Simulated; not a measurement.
# Timings for SnPH6Br: PBE, CCSD(T) and more

SnPH6Br has 9 atoms, and is taken here as neutral and with spin multiplicity 1. A run at the CCSD(T)/def2-TZVPP level (224 basis functions) took 34 s, on 8 threads of an Intel Xeon 6975P-C (Granite Rapids). Every run below took under a minute.

Neighbour distances: Sn–P 2.53 Å, Sn–H 1.69 to 1.72 Å, P–H 1.40 to 1.49 Å. No bond of normal length joins SnPH6 and Br, which come within 2.00 Å. The geometry comes from a search for a transition state. Single points, computed with an electronic-structure code. Settings: core potential. Hardware for each run: 8 threads of an Intel Xeon 6975P-C (Granite Rapids).

| Method | Basis | Energy (hartree) | Correlation energy (hartree) | HOMO–LUMO gap (eV) | Wall time | Notes |
| --- | --- | --- | --- | --- | --- | --- |
| LDA | def2-TZVPP (224 functions) | −3128.17410 | – | – | 0.85 s |  |
| PBE-D4 | def2-TZVPP (224 functions) | −3132.83471 | – | – | 1.2 s |  |
| B97M-V | def2-TZVPP (224 functions) | −3132.84100 | – | – | 3.3 s |  |
| r²SCAN-D4 | def2-TZVPP (224 functions) | −3133.42738 | – | – | 1.6 s |  |
| B3LYP-D4 | def2-TZVPP (224 functions) | −3133.52954 | – | – | 1.5 s |  |
| PBE0-D4 | def2-TZVPP (224 functions) | −3132.96730 | – | 5.45 | 1.5 s |  |
| ωB97M-V | def2-TZVPP (224 functions) | −3133.14401 | – | – | 4.3 s |  |
| PBE-QIDH | def2-TZVPP (224 functions) | −3132.36739 | – | – | 3.3 s | 18 frozen orbitals |
| MP2 | def2-QZVPP (421 functions) | −3131.36762 | −1.34522 | – | 11 s | 18 frozen orbitals |
| RPA@PBE | def2-TZVPP (224 functions) | −3131.17407 | −1.27594 | – | 2.6 s | 18 frozen orbitals |
| CCSD(T) | def2-TZVPP (224 functions) | −3130.82485 | −0.86435 | – | 34 s | 18 frozen orbitals |

On like hardware and at like settings, PBE-QIDH/def2-TZVPP took about 2.8 times as long as PBE-D4/def2-TZVPP, RPA@PBE/def2-TZVPP about 2.2 times and CCSD(T)/def2-TZVPP about 29 times. No ratio to PBE-D4/def2-TZVPP is drawn for MP2/def2-QZVPP, since the runs differ in settings.

The CCSD(T)/def2-TZVPP run was launched with `dft run in.yaml --threads 8 --pin off --events-out ev --progress --plain --max-ram 19148MiB`.

Times are wall-clock times, each measured once on a host shared with other jobs, which makes it rough. The program was a development build of December 2026, and later builds may differ in speed. Unless noted, its times include a search for a lower state from other starts. The results hold for the settings shown, and need not be converged.
